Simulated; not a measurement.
# What PBE and HSE06 cost for B2Si126

The system is a supercell of composition B2Si126 with a charge of −1 per cell. A run at the HSE06 level (128 atoms, 1×1×1 shifted k mesh) took 1.8 min, on one NVIDIA H100 GPU and 4 threads of an AMD EPYC 7R13 (Zen 3), building on an earlier run. Every run below took under five minutes.

Cell: 128 atoms, edges of 15.471 Å, angles of 60°, 20.46 Å³ per atom. Single points with forces, run with an electronic-structure code. Settings: spin-polarised; total moment held. Hardware for each run: one NVIDIA H100 GPU and 4 threads of an AMD EPYC 7R13 (Zen 3).

| Method | Basis | k mesh | Gap (eV) | Largest force (eV/Å) | Net moment (μB) | Wall time | Notes |
| --- | --- | --- | --- | --- | --- | --- | --- |
| PBE | PAW (an earlier set), 420 eV | 2×2×2 shifted | none | 0.171 | 1.00 | 51 s | started from an earlier run; also populations, field gradients and analysis of states |
| r²SCAN | PAW (an earlier set), 500 eV | 2×2×2 shifted | none | 0.180 | 1.00 | 14 s |  |
| HSE06 | PAW (an earlier set), 420 eV | 1×1×1 shifted | – | 0.127 | – | 1.8 min | started from an earlier run; also populations, field gradients and analysis of states |

No ratio to PBE is drawn for r²SCAN or HSE06, since the runs differ in settings. At one k point in this cell, the results of HSE06 may be off.

Times are wall-clock times, each measured once on a host shared with other jobs, which makes it rough. Other jobs may have used the GPU too. The program was a development build of December 2026, and later builds may differ in speed. With spin, its times can include a search for a lower state. The results hold for the settings shown, and need not be converged.
